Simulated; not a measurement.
# Al2SnAsH2: results and run times by method

Al2SnAsH2 has 6 atoms, and is taken here as neutral and with spin multiplicity 2. A run at the r²SCAN-D4/def2-SVP level (104 basis functions) needed 5.7 s, on 2 threads of an Intel Xeon Platinum 8259CL (Cascade Lake). Every run below took under a minute.

Neighbour distances: Al–Sn 2.60 Å, Al–As 2.40 Å, Al–Al 2.85 Å, Al–H 1.58 to 1.59 Å. Single points, run with an electronic-structure code. Settings: unrestricted. Each one ran with 2 threads of an Intel Xeon Platinum 8259CL (Cascade Lake).
- r²SCAN-D4 (def2-SVP, 104 functions; no search from other starts; core potential): 5.7 s; energy −2935.86104 hartree
- HF (STO-3G, 65 functions): 13 s; energy −8651.74031 hartree

No cost ratio is given, since the runs differ in settings. ⟨S²⟩ of the unrestricted determinant reaches 1.19, against 0.75 for a pure spin state.

The r²SCAN-D4/def2-SVP run was launched with `dft run input.yaml --threads 2 --pin off --max-ram 4350MiB --events-out events.jsonl --progress --plain --runs-dir runs`.

Times are wall-clock times, each measured once on a shared host, where other jobs can slow it. The times of the program are those of a development build of December 2026. Unless noted, its times include a search for a lower state from other starts. The results hold for the settings shown, and need not be converged.
